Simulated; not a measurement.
HfH2ClF3: results and run times by method

HfH2ClF3 has 7 atoms, and is taken here as neutral and with spin multiplicity 1. A geometry optimisation at the B3LYP/def2-SVP level (102 basis functions) took 43 s, on 2 threads of an Intel Xeon Platinum 8259CL (Cascade Lake).

Neighbour distances at the start: Hf–F 1.90 to 1.91 Å, Hf–H 1.85 Å, Cl–H 1.34 Å. No bond of normal length joins HfHF3 and HCl, which come within 1.86 Å. Geometry optimisation, run with an electronic-structure code. Settings: def2-SVP (102 functions); core potential. B3LYP took 43 s on 2 threads of an Intel Xeon Platinum 8259CL (Cascade Lake). Result: energy −808.84666 hartree, dipole 1.36 D.

Neighbour distances at the start: Hf–F 1.91 Å, Hf–H 1.85 Å, Cl–H 1.34 Å. No bond of normal length joins HfHF3 and HCl, which come within 1.86 Å. Geometry optimisation, computed with an electronic-structure code. Settings: def2-SVP (102 functions); core potential. PBE took 25 s on 2 threads of an Arm Neoverse V1. Result: energy −808.36112 hartree, dipole 1.64 D.

The B3LYP run was launched with:
    dft run input.yaml --threads 2 --pin off --max-ram 3072MiB --backend cpu --events-out ev --progress --plain --runs-dir out

Times are wall-clock times, each measured once on a shared host, where other jobs can slow it. The times of the program are those of a development build of December 2026. Unless noted, its times include a search for a lower state from other starts. Results belong to these settings; their convergence is not shown here.
